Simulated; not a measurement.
# Timings for CH2AlN: PBE, CCSD(T) and more

CH2AlN has 5 atoms, and is taken here as neutral and with spin multiplicity 1. A run at the CCSD(T)/def2-TZVPP level (132 basis functions) needed 9.0 s, on 2 threads of an Intel Xeon Platinum 8259CL (Cascade Lake).

Neighbour distances: Al–N 1.86 Å, C–N 1.18 Å, H–H 0.75 Å. No bond of normal length joins CAlN and H2, which come within 2.93 Å. Single points, computed with an electronic-structure code. Settings: def2-TZVPP (132 functions). Each run used 2 threads of an Intel Xeon Platinum 8259CL (Cascade Lake).

| Method | Energy (hartree) | Correlation energy (hartree) | HOMO–LUMO gap (eV) | Wall time | Notes |
| --- | --- | --- | --- | --- | --- |
| PBE-D4 | −336.22451 | – | – | 1.5 s |  |
| r²SCAN-D4 | −336.38765 | – | – | 2.3 s |  |
| B3LYP-D4 | −336.51525 | – | – | 1.4 s |  |
| PBE0-D4 | −336.24629 | – | 5.14 | 1.6 s |  |
| ωB97M-V | −336.43857 | – | – | 4.8 s |  |
| CCSD(T) | −335.85742 | −0.44340 | – | 9.0 s | 7 frozen orbitals |

On like hardware and at like settings, r²SCAN-D4 took about 1.5 times as long as PBE-D4, ωB97M-V about 3.2 times and CCSD(T) about 6.0 times.

The CCSD(T) run was launched with `dft run in.yaml --threads 2 --pin off --events-out ev --progress --plain --max-ram 4352MiB`.

Each time is the wall time of a single run on a host shared with other jobs, which makes it rough. The times of the program are those of a development build of December 2026. Unless noted, its times include a search for a lower state from other starts. Results belong to these settings; their convergence is not shown here.
